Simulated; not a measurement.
# Timings for SiSbNO: HF and r²SCAN

SiSbNO (SMILES O=[Si]=[N+]=[Sb-]) has 4 atoms, and is taken here as neutral and with spin multiplicity 1. A run at the r²SCAN-D4/def2-SVP level (72 basis functions) finished in 2.9 s, on 1 thread of an Intel Xeon at 2.5 GHz (Skylake/Cascade Lake). Every run below took under ten seconds.

Neighbour distances: Sb–N 2.05 Å, Si–O 1.50 Å, Si–N 1.60 Å. Single points, run with an electronic-structure code. Hardware for each run: 1 thread of an Intel Xeon at 2.5 GHz (Skylake/Cascade Lake).

| Method | Basis | Energy (hartree) | Wall time | Notes |
| --- | --- | --- | --- | --- |
| r²SCAN-D4 | def2-SVP (72 functions) | −659.43723 | 2.9 s | no search from other starts; core potential |
| HF | STO-3G (46 functions) | −6664.33836 | 3.6 s |  |

No cost ratio is given, since the runs differ in settings.

The r²SCAN-D4/def2-SVP run was launched with `dft run input.yaml --threads 1 --pin off --max-ram 2610MiB --events-out events.jsonl --progress --plain --runs-dir runs`.

Each time is the wall time of a single run on a shared host, where other jobs can slow it. The times of the program are those of a development build of December 2026. Unless noted, its times include a search for a lower state from other starts. Results belong to these settings; their convergence is not shown here.
